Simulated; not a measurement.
# GeSiH3ClF: results and run times by method

GeSiH3ClF has 7 atoms, and is taken here with a charge of +1 and with spin multiplicity 1. A run at the r²SCAN-D4/def2-SVP level (97 basis functions) finished in 5.7 s, on 1 thread of an AMD EPYC (Zen 3). Every run below took under ten seconds.

Neighbour distances: Ge–Cl 2.10 Å, Ge–Si 2.73 Å, Si–H 1.48 Å, F–H 0.94 Å. No bond of normal length joins GeSiH2Cl and HF, which come within 2.58 Å. Single points, computed with an electronic-structure code. Each run used 1 thread of an AMD EPYC (Zen 3).

| Method | Basis | Energy (hartree) | HOMO–LUMO gap (eV) | Wall time | Notes |
| --- | --- | --- | --- | --- | --- |
| r²SCAN-D4 | def2-SVP (97 functions) | −2927.35522 | 2.12 | 5.7 s | no search from other starts |
| HF | STO-3G (44 functions) | −2891.48006 | – | 0.98 s |  |

No cost ratio is given, since the runs differ in settings.

The r²SCAN-D4/def2-SVP run was launched with `dft run input.yaml --threads 1 --pin off --max-ram 2610MiB --events-out events.jsonl --progress --plain --runs-dir runs`.

Times are wall-clock times, each measured once on a shared host, where other jobs can slow it. The times of the program are those of a development build of December 2026. Unless noted, its times include a search for a lower state from other starts. The results hold for the settings shown, and need not be converged.
